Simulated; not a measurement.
What PBE and HSE06 cost for MgZr31O64

The system is a supercell of composition MgZr31O64 with a charge of −2 per cell. A run at the HSE06 level (96 atoms, 1×1×1 k mesh) finished in 2.7 min, on 8 threads of an Arm Neoverse V2, building on an earlier run. Every run below took under five minutes.

Cell: 96 atoms, edges of 10.241, 10.241 and 10.568 Å, angles of 90°, 11.55 Å³ per atom. Single points with forces, computed with an electronic-structure code. Settings: a 1×1×1 k mesh; no spin polarisation. Hardware for each run: 8 threads of an Arm Neoverse V2.

Method  Basis                         Gap (eV)  Largest force (eV/Å)  Wall time  Notes
PBE     PAW (an earlier set), 420 eV  4.06      0.023                 7.0 s      started from an earlier run
r²SCAN  PAW (an earlier set), 500 eV  4.59      0.061                 17 s
HSE06   PAW (an earlier set), 420 eV  5.70      0.201                 2.7 min    started from an earlier run; also populations and analysis of states

No ratio to PBE is drawn for r²SCAN or HSE06, since the runs differ in settings. The gap is 1.64 eV wider with HSE06 than with PBE.

The HSE06 run was launched with:
    dft run input.yaml --threads 8 --pin off --max-ram 19783MiB --backend cpu --events-out ev --progress --plain --runs-dir out

Each time is the wall time of a single run on a host shared with other jobs, which makes it rough. The times of the program are those of a development build of December 2026. Gaps lie between the cell's highest filled and lowest empty level on the k mesh. Results belong to these settings; their convergence is not shown here.
